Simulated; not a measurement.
# What HF and r²SCAN cost for InGaNHF

InGaNHF has 5 atoms, and is taken here with a charge of +1 and with spin multiplicity 1. A run at the r²SCAN-D4/def2-SVP level (91 basis functions) took 3.9 s, on 1 thread of an Intel Xeon at 2.5 GHz (Skylake/Cascade Lake). Every run below took under ten seconds.

Neighbour distances: Ga–N 1.99 Å, N–F 1.50 Å, N–H 1.02 Å. No bond of normal length joins GaNHF and In, which come within 2.50 Å. Single points, run with an electronic-structure code. Each one ran with 1 thread of an Intel Xeon at 2.5 GHz (Skylake/Cascade Lake).

| Method | Basis | Energy (hartree) | HOMO–LUMO gap (eV) | Wall time | Notes |
| --- | --- | --- | --- | --- | --- |
| r²SCAN-D4 | def2-SVP (91 functions) | −2269.52245 | 2.45 | 3.9 s | no search from other starts; core potential |
| HF | STO-3G (56 functions) | −7735.87299 | – | 8.1 s |  |

No ratio is drawn from the two times, since the runs differ in settings.

The r²SCAN-D4/def2-SVP run was launched with `dft run input.yaml --threads 1 --pin off --max-ram 2610MiB --events-out events.jsonl --progress --plain --runs-dir runs`.

Each time is the wall time of a single run on a host shared with other jobs, which makes it rough. The times of the program are those of a development build of December 2026. Unless noted, its times include a search for a lower state from other starts. The results hold for the settings shown, and need not be converged.
